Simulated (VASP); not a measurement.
# YSi23O48: results and run times by method

The system is a supercell of composition YSi23O48. A run at the r²SCAN level (72 atoms, 1×1×1 k mesh) finished in 13 min in VASP, on one NVIDIA H100 GPU and 4 MPI ranks on an AMD EPYC 7R13 (Zen 3).

Cell: 72 atoms, edges of 10.042, 10.042 and 11.019 Å, angles of 90°, 90° and 120°, 13.36 Å³ per atom. Single points with forces, stress and populations, run with VASP 6.6.1. Settings: a 1×1×1 k mesh; spin-polarised; total moment held.

| Method | Basis | Pressure (GPa) | Largest force (eV/Å) | Net moment (μB) | Wall time | Hardware | Notes |
| --- | --- | --- | --- | --- | --- | --- | --- |
| PBE | PAW (O, Si, Y_sv), 520 eV | 1.1 | 0.071 | 1.00 | 32 min | 1 MPI rank, Intel Xeon Platinum 8481C (Sapphire Rapids) | also fields on a grid |
| r²SCAN | PAW (O, Si, Y_sv), 580 eV | −4.1 | 0.364 | 1.00 | 13 min | 1 × NVIDIA H100 + 4 MPI ranks, AMD EPYC 7R13 (Zen 3) |  |

No cost ratio is given, since the runs differ in hardware and settings. The time of r²SCAN includes a first step with PBE, which took 6.9 min. A busy host probably lengthened the run of r²SCAN.

Each step of the r²SCAN run was launched with `mpirun -np 4 vasp_gam > vasp.out`.

Each time is the wall time of a single run on a shared host, where other jobs can slow it. Other jobs may have used the GPU too. The 1×1×1 mesh is coarse, and a denser one would cost more. Results belong to these settings; their convergence is not shown here.
